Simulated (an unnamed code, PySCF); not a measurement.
# C3H12O3: results and run times by method

C3H12O3 (SMILES CO.CO.CO) has 18 atoms, and is taken here as neutral and with spin multiplicity 1. An NMR calculation at the PBE0/pcSseg-1 level (162 basis functions) finished in 14 s in PySCF, on 1 thread of an Intel Xeon 6975P-C (Granite Rapids).

Neighbour distances: C–O 1.41 Å, O–H 0.98 Å, C–H 1.10 Å. No bond of normal length joins CH4O, CH4O and CH4O, which come within 1.81 Å. NMR calculation with field gradients, computed with PySCF 2.14.0 (with in-house routines). Settings: pcSseg-1 (162 functions); density fitting. PBE0 took 14 s on 1 thread of an Intel Xeon 6975P-C (Granite Rapids). Result: mean C shielding 133.8 ppm, mean H shielding 27.83 ppm, HOMO–LUMO gap 9.02 eV.

Another geometry was used too. Neighbour distances: C–O 1.42 Å, O–H 0.96 Å, C–H 1.10 Å. No bond of normal length joins CH4O, CH4O and CH4O, which come within 2.26 Å. Single point with forces, computed with the unnamed code. Settings: sto-3g, CAM-B3LYP, on 4 threads of an Intel Xeon 6975P-C (Granite Rapids). Result: energy −342.33366 hartree.

The CAM-B3LYP/sto-3g run was launched with `dft run input.yaml --threads 4 --backend cpu --events-out ev --progress --plain --runs-dir out`.

Each time is the wall time of a single run, in some cases on a host shared with other jobs. The unnamed code was a development build of December 2026. Results belong to these settings; their convergence is not shown here.
